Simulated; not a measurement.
# How long does PBE0 take for B2Si?

B2Si has 3 atoms, and is taken here with a charge of +1 and with spin multiplicity 2. A run at the PBE0-D4/def2-TZVP level (99 basis functions) finished in 3.1 s, on 2 threads of an Arm Neoverse V2.

Neighbour distances: B–Si 1.90 Å, B–B 1.51 Å. Single points, computed with an electronic-structure code. Each one ran with 2 threads of an Arm Neoverse V2.

| Method | Basis | Energy (hartree) | Wall time | Notes |
| --- | --- | --- | --- | --- |
| PBE-D4 | def2-TZVP (99 functions) | −338.45118 | 1.1 s | unrestricted; no search from other starts; started from an earlier run |
| r²SCAN-D4 | def2-TZVP (99 functions) | −338.60819 | 4.7 s | unrestricted; no search from other starts; started from an earlier run |
| PBE0-D4 | def2-TZVP (99 functions) | −338.47147 | 3.1 s | unrestricted |
| ωB97M-V | def2-mTZVP (60 functions) | −338.61319 | 2.3 s | restricted open-shell; no search from other starts; also forces |

No ratio to PBE-D4/def2-TZVP is drawn for r²SCAN-D4/def2-TZVP, PBE0-D4/def2-TZVP or ωB97M-V/def2-mTZVP, because of different settings or a start from an earlier run.

The PBE0-D4/def2-TZVP run was launched with `dft run in.yaml --threads 2 --pin off --events-out ev --progress --plain --max-ram 4352MiB`.

Each time is the wall time of a single run on a host shared with other jobs, which makes it rough. The times of the program are those of a development build of December 2026. Unless noted, its times include a search for a lower state from other starts. Results belong to these settings; their convergence is not shown here.
